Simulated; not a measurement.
# C4H10OS at 3 levels of theory: results, times and hardware

C4H10OS (SMILES COC(C)CS) has 16 atoms, and is taken here as neutral and with spin multiplicity 1. A run at the CCSD(T)/def2-SVP level (138 basis functions) needed 45 s, on 2 threads of an Arm Neoverse V2. Every run below took under a minute.

Neighbour distances include: C–S 1.83 Å, C–O 1.40 to 1.42 Å, C–C 1.53 Å, S–H 1.35 Å. Single points, run with an electronic-structure code. Each one ran with 2 threads of an Arm Neoverse V2.

| Method | Basis | Energy (hartree) | Correlation energy (hartree) | Wall time | Notes |
| --- | --- | --- | --- | --- | --- |
| MP2 | def2-TZVPP (337 functions) | −630.89119 | −1.11844 | 16 s | 10 frozen orbitals |
| CCSD(T) | def2-SVP (138 functions) | −630.36770 | −0.99538 | 45 s | 10 frozen orbitals |

No ratio is drawn from the two times, since the runs differ in settings.

Another geometry was used too. Neighbour distances include: C–S 1.82 Å, C–O 1.40 to 1.42 Å, C–C 1.53 Å, S–H 1.33 Å. Single point, computed with an electronic-structure code. Settings: def2-SVP (138 functions); no search from other starts. r²SCAN-D4 took 2.9 s on 2 threads of an Arm Neoverse V2. Result: energy −631.38228 hartree, HOMO–LUMO gap 6.35 eV.

The CCSD(T)/def2-SVP run was launched with `dft run input.yaml --threads 2 --pin off --max-ram 5220MiB --events-out events.jsonl --progress --plain --runs-dir runs`.

Times are wall-clock times, each measured once on a host shared with other jobs, which makes it rough. The program was a development build of December 2026, and later builds may differ in speed. Unless noted, its times include a search for a lower state from other starts. Results belong to these settings; their convergence is not shown here.
